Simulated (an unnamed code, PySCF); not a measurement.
# Timings for C3H7I: LDA, CCSD(T) and more

C3H7I (SMILES CC(C)I) has 11 atoms, and is taken here as neutral and with spin multiplicity 1. A run at the CCSD(T)/def2-TZVPP level (241 basis functions) finished in 2.6 min in the unnamed code, on 4 threads of an Arm Neoverse V2.

Neighbour distances: C–I 2.17 Å, C–C 1.51 Å, C–H 1.09 to 1.10 Å. Single points, run with the unnamed code. Settings: core potential. Hardware for each run: 4 threads of an Arm Neoverse V2.

| Method | Basis | Energy (hartree) | Correlation energy (hartree) | HOMO–LUMO gap (eV) | Dipole (D) | Wall time | Notes |
| --- | --- | --- | --- | --- | --- | --- | --- |
| LDA | def2-TZVPP (241 functions) | −414.73938 | – | 4.32 | – | 1.0 s |  |
| revPBE-D4 | def2-TZVPP (241 functions) | −416.32142 | – | 4.40 | – | 1.6 s |  |
| B97M-V | def2-TZVPP (241 functions) | −416.28124 | – | 4.93 | – | 8.0 s |  |
| r²SCAN-D4 | def2-TZVPP (241 functions) | −416.33430 | – | 4.85 | 2.32 | 4.0 s | also forces |
| HSE06-D4 | def2-TZVPP (241 functions) | −416.15449 | – | 5.66 | – | 2.5 s |  |
| PBE0-D4 | def2-TZVPP (241 functions) | −416.16426 | – | 6.43 | – | 2.2 s |  |
| ωB97X-V | def2-TZVPP (241 functions) | −416.24777 | – | 10.82 | – | 6.5 s |  |
| B2PLYP | def2-TZVPP (241 functions) | −416.00868 | – | – | – | 4.5 s | 7 frozen orbitals |
| MP2 | def2-QZVPP (463 functions) | −415.63424 | −1.23866 | – | – | 17 s | 7 frozen orbitals |
| RPA@PBE | def2-TZVPP (241 functions) | −415.87301 | −1.52303 | – | – | 5.5 s | 7 frozen orbitals |
| CCSD(T) | def2-TZVPP (241 functions) | −415.46078 | −1.07208 | – | – | 2.6 min | 7 frozen orbitals |

With matching settings and hardware, B2PLYP/def2-TZVPP took about 4.5 times as long as LDA/def2-TZVPP, RPA@PBE/def2-TZVPP about 5.5 times and CCSD(T)/def2-TZVPP about 160 times. No ratio to LDA/def2-TZVPP is drawn for r²SCAN-D4/def2-TZVPP or MP2/def2-QZVPP, since the runs differ in settings.

Neighbour distances: C–I 2.17 Å, C–C 1.51 Å, C–H 1.09 to 1.10 Å. Single points with forces, computed with PySCF 2.14.0. Settings: def2-SVPD (151 functions); core potential. Each run used 1 thread of an Intel Xeon at 2.5 GHz (Skylake/Cascade Lake).

| Method | Energy (hartree) | Correlation energy (hartree) | HOMO–LUMO gap (eV) | Dipole (D) | Notes |
| --- | --- | --- | --- | --- | --- |
| PBE0 | −416.02586 | – | 6.33 | 2.26 |  |
| MP2 | −414.84567 | −0.58994 | – | – | 7 frozen orbitals |

The CCSD(T)/def2-TZVPP run was launched with `dft run in.yaml --threads 4 --pin off --events-out ev --progress --plain --max-ram 10444MiB`.

Times are wall-clock times, each measured once on a shared host, where other jobs can slow it. The unnamed code was a development build of December 2026, and later builds may differ in speed. Unless noted, its times include a search for a lower state from other starts. Results belong to these settings; their convergence is not shown here.
